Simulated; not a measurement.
Timings for CH5F2GeN: r²SCAN50 and LC-ωPBE

CH5F2GeN has 10 atoms, and is taken here with a charge of +1 and with spin multiplicity 2. A run at the LC-ωPBE/def2-TZVPP level (242 basis functions) finished in 3.0 s, on 4 threads of an Intel Xeon Platinum 8581C (Emerald Rapids). Every run below took under a minute.

Neighbour distances include: Ge–F 1.72 to 1.73 Å, Ge–N 1.79 Å, C–N 1.45 Å, Ge–H 1.52 Å. Single points, computed with an electronic-structure code. Settings: def2-TZVPP (242 functions). Each one ran with 4 threads of an Intel Xeon Platinum 8581C (Emerald Rapids).

Method    Energy (hartree)  Wall time  Notes
LC-ωPBE   −2371.97343       3.0 s      restricted open-shell
r²SCAN50  −2372.16184       18 s       unrestricted

No ratio is drawn from the two times, since the runs differ in settings.

The LC-ωPBE run was launched with:
    dft run in.yaml --threads 4 --pin off --events-out ev --progress --plain --max-ram 10444MiB

Each time is the wall time of a single run on a host shared with other jobs, which makes it rough. The program was a development build of December 2026, and later builds may differ in speed. Unless noted, its times include a search for a lower state from other starts. The results hold for the settings shown, and need not be converged.
